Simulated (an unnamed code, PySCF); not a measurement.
# How long does PBE0 take for C4H13BN2?

C4H13BN2 (SMILES CC(C)(N)CBN) has 20 atoms, and is taken here as neutral and with spin multiplicity 1. An NMR calculation at the PBE0/pcSseg-1 level (184 basis functions) needed 67 s in PySCF, on 1 thread of an Arm Neoverse N1.

Neighbour distances include: C–N 1.47 Å, C–C 1.53 to 1.54 Å, B–N 1.38 Å, B–C 1.60 Å. Single points, computed with the unnamed code. Each one ran with 4 threads of an Arm Neoverse V1.
- r²SCAN-D4 (def2-SVP, 163 functions; no search from other starts): energy −294.26212 hartree
- HF (STO-3G, 48 functions): energy −289.11104 hartree

Another geometry was used too. Neighbour distances include: C–N 1.47 Å, C–C 1.53 to 1.54 Å, B–N 1.37 Å, B–C 1.60 Å. NMR calculation with field gradients and fields on a grid, run with PySCF 2.14.0 (with in-house routines). Settings: pcSseg-1 (184 functions); density fitting. PBE0 took 67 s on 1 thread of an Arm Neoverse N1. Result: mean C shielding 146.7 ppm, mean H shielding 29.53 ppm, HOMO–LUMO gap 7.88 eV.

The r²SCAN-D4/def2-SVP run was launched with `dft run input.yaml --threads 4 --pin off --max-ram 7830MiB --events-out events.jsonl --progress --plain --runs-dir runs`.

Times are wall-clock times, each measured once on a host shared with other jobs, which makes it rough. Results belong to these settings; their convergence is not shown here.
